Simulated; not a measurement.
# C5H15MoO5 at 3 levels of theory: results, times and hardware

C5H15MoO5 has 26 atoms, and is taken here with a charge of −1 and with spin multiplicity 1. A run at the PBE0-D4/def2-TZVP level (440 basis functions) needed 25 s, on 4 threads of an Arm Neoverse V1. Every run below took under a minute.

Neighbour distances: Mo–O 1.86 to 1.94 Å, C–O 1.40 to 1.41 Å, C–H 1.10 to 1.11 Å. Single points, run with an electronic-structure code. Settings: def2-TZVP (440 functions); no search from other starts; core potential. Each one ran with 4 threads of an Arm Neoverse V1.
- PBE-D4 (started from an earlier run): 12 s; energy −643.62083 hartree, HOMO–LUMO gap 0.05 eV
- PBE0-D4: 25 s; energy −643.58518 hartree, HOMO–LUMO gap 2.48 eV
- r²SCAN0-D4 (started from an earlier run): 31 s; energy −643.82823 hartree, HOMO–LUMO gap 2.73 eV

No ratio to PBE-D4 is drawn for PBE0-D4 or r²SCAN0-D4, because of different settings or a start from an earlier run. The highest filled level lies above zero in at least one run, where the extra charge is then held only by the finite basis.

The PBE0-D4 run was launched with `dft run in.yaml --threads 4 --pin off --events-out ev --progress --plain --max-ram 6963MiB`.

Each time is the wall time of a single run on a shared host, where other jobs can slow it. The times of the program are those of a development build of December 2026. Results belong to these settings; their convergence is not shown here.
